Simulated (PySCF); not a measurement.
# The cost of calculations on TbN3H6

TbN3H6 has 10 atoms, and is taken here as neutral and with spin multiplicity 1. A run at the ωB97X level (105 basis functions) needed 6.8 s in PySCF, on 2 threads of an Arm Neoverse V2, building on an earlier run. Every run below took under a minute.

Neighbour distances: Tb–N 2.19 Å, N–H 1.02 Å. Single points with forces, computed with PySCF 2.14.0. Settings: Tb lcecp-1-SVP with ECP54, N def2-SVP, H def2-SVP (105 functions); density fitting; 8 f electrons in the core, outside the multiplicity; started from an earlier run.

| Method | Energy (hartree) | HOMO–LUMO gap (eV) | Dipole (D) | Wall time | Hardware |
| --- | --- | --- | --- | --- | --- |
| PBE | −204.12953 | 2.93 | 0.20 | 9.7 s | 2 threads, Arm Neoverse N1 |
| revPBE | −204.31036 | 3.00 | 0.20 | 9.6 s | 2 threads, Arm Neoverse N1 |
| TPSS | −204.34818 | 3.22 | 0.21 | 14 s | 2 threads, Arm Neoverse N1 |
| r²SCAN | −204.24171 | 3.55 | 0.22 | 14 s | 2 threads, Arm Neoverse N1 |
| HF | −202.85626 | 10.35 | 0.27 | 2.4 s | 2 threads, Arm Neoverse V2 |
| ωB97X | −204.27971 | 8.99 | 0.24 | 6.8 s | 2 threads, Arm Neoverse V2 |

No ratio to PBE is drawn for TPSS, r²SCAN or ωB97X, because of different hardware or a start from an earlier run.

The ωB97X run was launched with `OMP_NUM_THREADS=2 python run.py`.

Each time is the wall time of a single run on a host shared with other jobs, which makes it rough. The results hold for the settings shown, and need not be converged.
